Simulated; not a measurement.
# The cost of calculations on Pt2Sn

The system is a crystal of composition Pt2Sn. A relaxation of cell and atoms at the r²SCAN level (6 atoms, 6×6×4 k mesh) took 87 s, on 1 thread of an Arm Neoverse V2.

Starting cell: 6 atoms, space group P6_3/mmc, edges of 4.284, 4.284 and 5.425 Å, angles of 90°, 90° and 120°, 14.37 Å³ per atom. Relaxation of cell and atoms, computed with an electronic-structure code. Settings: plane waves to 500 eV with PAW; a 6×6×4 k mesh; no spin polarisation. r²SCAN took 87 s on 1 thread of an Arm Neoverse V2. Result: relaxed volume 17.06 Å³/atom, no gap.

Starting cell: 6 atoms, space group P6_3/mmc, edges of 4.534, 4.534 and 5.667 Å, angles of 90°, 90° and 120°, 16.81 Å³ per atom. Relaxation of cell and atoms, computed with an electronic-structure code. Settings: plane waves to 420 eV with PAW; a 12×12×6 k mesh; no spin polarisation. PBEsol took 94 s on 1 thread of an Intel Xeon at 2.7 GHz. Result: relaxed volume 16.81 Å³/atom, no gap.

The r²SCAN run was launched with `dft run input.yaml --threads 1 --pin off --max-ram 2560MiB --backend cpu --events-out ev --progress --plain --runs-dir out`.

Each time is the wall time of a single run on a shared host, where other jobs can slow it. The times of the program are those of a development build of December 2026. Results belong to these settings; their convergence is not shown here.
